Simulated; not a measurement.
# Timings for P3: PBE, CCSD(T) and more

P3 has 3 atoms, and is taken here with a charge of −1 and with spin multiplicity 1. A run at the CCSD(T)/def2-TZVPPD level (144 basis functions) took 3.8 s, on 4 threads of an Arm Neoverse V2, building on an earlier run. Every run below took under ten seconds.

Neighbour distances: P–P 2.08 to 2.47 Å. Single points, computed with an electronic-structure code. Settings: no search from other starts; started from an earlier run. Each one ran with 4 threads of an Arm Neoverse V2.

| Method | Basis | Energy (hartree) | Correlation energy (hartree) | HOMO–LUMO gap (eV) | Wall time | Notes |
| --- | --- | --- | --- | --- | --- | --- |
| PBE-D4 | def2-TZVPD (129 functions) | −1023.66130 | – | 0.54 | 0.75 s | also forces |
| r²SCAN-D4 | def2-TZVPD (129 functions) | −1024.03887 | – | 0.67 | 1.8 s |  |
| PBE0-D4 | def2-TZVPD (129 functions) | −1023.73024 | – | 1.97 | 0.85 s |  |
| ωB97M-V | def2-TZVPD (129 functions) | −1024.04915 | – | 5.58 | 2.6 s |  |
| B2PLYP | def2-TZVPD (129 functions) | −1023.74471 | – | – | 1.4 s | 15 frozen orbitals |
| CCSD(T) | def2-TZVPPD (144 functions) | −1022.73674 | −0.51514 | – | 3.8 s | 15 frozen orbitals |

No ratio to PBE-D4/def2-TZVPD is drawn for the higher levels, since the runs differ in settings. The highest filled level lies above zero in at least one run, where the extra charge is then held only by the finite basis.

The CCSD(T)/def2-TZVPPD run was launched with `dft run in.yaml --threads 4 --pin off --events-out ev --progress --plain --max-ram 3916MiB`.

Times are wall-clock times, each measured once on a shared host, where other jobs can slow it. The program was a development build of December 2026, and later builds may differ in speed. Results belong to these settings; their convergence is not shown here.
